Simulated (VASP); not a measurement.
# The cost of calculations on La5Ge3

The system is a crystal of composition La5Ge3. A run at the r²SCAN level (16 atoms, 5×5×5 k mesh) needed 69 min in VASP, with 1 MPI rank on an Intel Xeon.

Cell: 16 atoms, space group P6_3/mcm, edges of 9.016, 9.016 and 6.963 Å, angles of 90°, 90° and 120°, 30.64 Å³ per atom. Single points with forces and stress, computed with VASP 6.6.1. Settings: no spin polarisation. Each one ran with 1 MPI rank on an Intel Xeon.

| Method | Basis | k mesh | Gap (eV) | Pressure (GPa) | Largest force (eV/Å) | Wall time | Notes |
| --- | --- | --- | --- | --- | --- | --- | --- |
| PBE | PAW (Ge_d, La), 500 eV | 3×3×4 | none | 0.0 | 0.012 | 24 min | also fields on a grid |
| r²SCAN | PAW (Ge_d, La), 450 eV | 5×5×5 | none | −0.1 | 0.102 | 69 min | also field gradients |

No cost ratio is given, since the runs differ in settings. The time of r²SCAN includes a first step with PBE, which took 22 min.

Each step of the r²SCAN run was launched with `mpirun -np 1 vasp_std > vasp.out`.

Times are wall-clock times, each measured once on a shared host, where other jobs can slow it. Results belong to these settings; their convergence is not shown here.
